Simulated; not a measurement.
# C2H8BO: results and run times by method

C2H8BO (SMILES CCB[OH2+]) has 12 atoms, and is taken here with a charge of +1 and with spin multiplicity 1. A run at the CCSD(T)/def2-SVP level (96 basis functions) finished in 4.2 s, on 2 threads of an Arm Neoverse V2. Every run below took under ten seconds.

Neighbour distances include: B–O 1.47 Å, C–C 1.53 Å, B–C 1.52 Å, O–H 0.98 Å. Single points, computed with an electronic-structure code. Hardware for each run: 2 threads of an Arm Neoverse V2.
- PBE0 (def2-TZVPD, 223 functions; also forces): 4.8 s; energy −180.69397 hartree, HOMO–LUMO gap 8.14 eV
- MP2 (def2-TZVPP, 236 functions; 4 frozen orbitals): 2.9 s; energy −180.47316 hartree, correlation energy −0.69001 hartree
- CCSD(T) (def2-SVP, 96 functions; 4 frozen orbitals): 4.2 s; energy −180.19870 hartree, correlation energy −0.62308 hartree

No ratio to PBE0/def2-TZVPD is drawn for MP2/def2-TZVPP or CCSD(T)/def2-SVP, since the runs differ in settings.

Another geometry was used too. Neighbour distances include: B–O 1.40 Å, C–C 1.54 Å, B–C 1.55 Å, O–H 0.97 Å. Single point, run with an electronic-structure code. Settings: def2-SVP (96 functions); no search from other starts. r²SCAN-D4 took 1.2 s on 2 threads of an Arm Neoverse V2. Result: energy −180.58979 hartree.

The CCSD(T)/def2-SVP run was launched with `dft run input.yaml --threads 2 --pin off --max-ram 4350MiB --events-out events.jsonl --progress --plain --runs-dir runs`.

Each time is the wall time of a single run on a shared host, where other jobs can slow it. The times of the program are those of a development build of December 2026. Unless noted, its times include a search for a lower state from other starts. The results hold for the settings shown, and need not be converged.
